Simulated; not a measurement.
The cost of calculations on Al6S

Al6S has 7 atoms, and is taken here as neutral and with spin multiplicity 1. A run at the CCSD(T)/def2-TZVPP level (294 basis functions) finished in 9.6 min, on 4 threads of an Arm Neoverse V2, building on an earlier run.

Neighbour distances: Al–S 2.53 to 2.58 Å, Al–Al 2.66 to 2.68 Å. Single points, run with an electronic-structure code. Settings: no search from other starts; started from an earlier run. Hardware for each run: 4 threads of an Arm Neoverse V2.

Method     Basis                       Energy (hartree)  Correlation energy (hartree)  HOMO–LUMO gap (eV)  Dipole (D)  Wall time  Notes
PBE-D4     def2-TZVP (259 functions)   −1851.95996       –                             0.76                2.03        5.5 s      also forces
r²SCAN-D4  def2-TZVP (259 functions)   −1852.71037       –                             0.86                –           12 s
LC-ωPBE    def2-TZVP (259 functions)   −1852.17486       –                             5.03                –           7.0 s
PBE0-D4    def2-TZVP (259 functions)   −1852.09661       –                             1.84                –           9.5 s
ωB97X-V    def2-TZVP (259 functions)   −1852.52973       –                             4.89                –           20 s
CCSD(T)    def2-TZVPP (294 functions)  −1849.79003       −0.73999                      –                   –           9.6 min    35 frozen orbitals

No ratio to PBE-D4/def2-TZVP is drawn for the higher levels, since the runs differ in settings.

The CCSD(T)/def2-TZVPP run was launched with:
    dft run in.yaml --threads 4 --pin off --events-out ev --progress --plain --max-ram 4787MiB

Each time is the wall time of a single run on a shared host, where other jobs can slow it. The program was a development build of December 2026, and later builds may differ in speed. Results belong to these settings; their convergence is not shown here.
